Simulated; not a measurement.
# The cost of calculations on CdS3

The system is a crystal of composition CdS3. A run at the r²SCAN level (8 atoms, 6×6×4 k mesh) needed 32 s, on 1 thread of an Intel Xeon 6975P-C (Granite Rapids). Every run below took under a minute.

Cell: 8 atoms, space group P-42_1m, edges of 6.036, 6.036 and 7.627 Å, angles of 90°, 34.74 Å³ per atom. Single points with forces and stress, run with an electronic-structure code. Settings: no spin polarisation. Each one ran with 1 thread of an Intel Xeon 6975P-C (Granite Rapids).

| Method | Basis | k mesh | Gap (eV) | Pressure (GPa) | Largest force (eV/Å) | Wall time |
| --- | --- | --- | --- | --- | --- | --- |
| PBE | PAW, 420 eV | 2×2×2 | 1.71 | 0.0 | 0.028 | 2.7 s |
| r²SCAN | PAW, 500 eV | 6×6×4 | 2.02 | −1.0 | 0.164 | 32 s |

No ratio is drawn from the two times, since the runs differ in settings.

The r²SCAN run was launched with `dft run input.yaml --threads 1 --pin off --max-ram 2560MiB --backend cpu --events-out ev --progress --plain --runs-dir out`.

Times are wall-clock times, each measured once on a shared host, where other jobs can slow it. The times of the program are those of a development build of December 2026. Gaps are read on the k mesh, which can miss the band edges. Results belong to these settings; their convergence is not shown here.
